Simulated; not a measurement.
# Timings for Si21SbH28: PBE and PBE0

Si21SbH28 has 50 atoms, and is taken here with a charge of +1 and with spin multiplicity 1. A run at the PBE0-D4/def2-SVP level (544 basis functions) needed 5.5 s, on one NVIDIA H100 GPU and 2 threads of an AMD EPYC 7R13 (Zen 3), building on an earlier run.

Neighbour distances: Si–Sb 2.58 to 2.59 Å, Si–Si 2.34 to 2.36 Å, Si–H 1.50 to 1.51 Å. Single points, run with an electronic-structure code. Settings: def2-SVP (544 functions); no search from other starts; density fitting; core potential; started from an earlier run. Each run used one NVIDIA H100 GPU and 2 threads of an AMD EPYC 7R13 (Zen 3).

| Method | Energy (hartree) | HOMO–LUMO gap (eV) | Wall time |
| --- | --- | --- | --- |
| PBE-D4 | −6331.58587 | 3.37 | 3.5 s |
| PBE0-D4 | −6332.21999 | 5.00 | 5.5 s |

No cost ratio is given, because of a start from an earlier run.

The PBE0-D4 run was launched with `dft run in.yaml --threads 2 --pin off --events-out ev --progress --plain --max-ram 22528MiB --backend cuda --devices 0, --max-vram 18GiB`.

Times are wall-clock times, each measured once on a shared host, where other jobs can slow it. Other jobs may have used the GPU too. The program was a development build of December 2026, and later builds may differ in speed. Results belong to these settings; their convergence is not shown here.
